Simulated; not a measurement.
# How long does r²SCAN take for Ca2TiTe4?

The system is a crystal of composition Ca2TiTe4. A relaxation of cell and atoms at the r²SCAN+rVV10 level (7 atoms, 4×4×4 k mesh) took 1.9 min, on 4 threads of an Arm Neoverse V1. Every run below took under ten minutes.

Starting cell: 7 atoms, space group I-42m, edges of 7.309 Å, angles of 119°, 119° and 91.7°, 40.01 Å³ per atom. Relaxation of cell and atoms, run with an electronic-structure code. Settings: plane waves to 500 eV with PAW; a 4×4×4 k mesh; no spin polarisation. r²SCAN+rVV10 took 1.9 min on 4 threads of an Arm Neoverse V1. Result: relaxed volume 40.79 Å³/atom, gap 1.50 eV.

Starting cell: 7 atoms, space group I-42m, edges of 7.748 Å, angles of 132.9°, 132.9° and 68.8°, 34.99 Å³ per atom. Relaxation of cell and atoms, computed with an electronic-structure code. Further output: fields on a grid. Settings: plane waves to 420 eV with PAW; a 6×6×6 k mesh; no spin polarisation. PBEsol took 4.9 min on 4 threads of an Arm Neoverse V1. Result: relaxed volume 40.01 Å³/atom, gap 1.26 eV.

The r²SCAN+rVV10 run was launched with `dft run input.yaml --threads 4 --pin off --max-ram 4608MiB --backend cpu --events-out ev --progress --plain --runs-dir out`.

Each time is the wall time of a single run on a shared host, where other jobs can slow it. The program was a development build of December 2026, and later builds may differ in speed. Gaps are read on the k mesh, which can miss the band edges. Results belong to these settings; their convergence is not shown here.
